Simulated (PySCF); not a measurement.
# What CAM-B3LYP and PBE0 cost for C7H11N

C7H11N (SMILES C=NC1CC12CC2C) has 19 atoms, and is taken here as neutral and with spin multiplicity 1. A TDDFT calculation at the PBE0/def2-SVPD level (248 basis functions) finished in 56 s in PySCF, on 1 thread of an Arm Neoverse V2.

Neighbour distances: C–N 1.25 to 1.40 Å, C–C 1.47 to 1.53 Å, C–H 1.08 to 1.10 Å. TDDFT calculation with polarisability and fields on a grid, computed with PySCF 2.14.0 (with in-house routines). Settings: def2-SVPD (248 functions); density fitting. PBE0 (6 singlets and 2 triplets) took 56 s on 1 thread of an Arm Neoverse V2. Result: lowest singlet excitation 4.97 eV, HOMO–LUMO gap 6.92 eV.

Another geometry was used too. Neighbour distances: C–N 1.26 to 1.41 Å, C–C 1.47 to 1.53 Å, C–H 1.09 to 1.11 Å. TDDFT calculation with polarisability, computed with PySCF 2.14.0 (with in-house routines). Settings: def2-SVPD (248 functions); density fitting; continuum solvent, water. CAM-B3LYP (6 singlets) took 1.8 min on 1 thread of an Arm Neoverse N1. Result: lowest singlet excitation 5.16 eV, HOMO–LUMO gap 9.37 eV.

Times are wall-clock times, each measured once on a shared host, where other jobs can slow it. Results belong to these settings; their convergence is not shown here.
